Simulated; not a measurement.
# How long does r²SCAN take for CH2Ge3?

CH2Ge3 has 6 atoms, and is taken here as neutral and with spin multiplicity 3, which need not be its ground state. A run at the r²SCAN-D4/def2-SVP level (120 basis functions) finished in 4.8 s, on 2 threads of an Arm Neoverse V2.

Neighbour distances: Ge–Ge 2.63 to 2.85 Å, Ge–C 1.97 to 2.01 Å, C–H 1.08 Å. No bond of normal length joins CHGe3 and H, which come within 1.93 Å. Single points, run with an electronic-structure code. Settings: unrestricted. Each one ran with 2 threads of an Arm Neoverse V2.
- r²SCAN-D4 (def2-SVP, 120 functions; no search from other starts): 4.8 s; energy −6269.40579 hartree
- HF (STO-3G, 61 functions): 0.78 s; energy −6193.67229 hartree

No ratio is drawn from the two times, since the runs differ in settings.

The r²SCAN-D4/def2-SVP run was launched with `dft run input.yaml --threads 2 --pin off --max-ram 4350MiB --events-out events.jsonl --progress --plain --runs-dir runs`.

Times are wall-clock times, each measured once on a shared host, where other jobs can slow it. The program was a development build of December 2026, and later builds may differ in speed. Unless noted, its times include a search for a lower state from other starts. The results hold for the settings shown, and need not be converged.
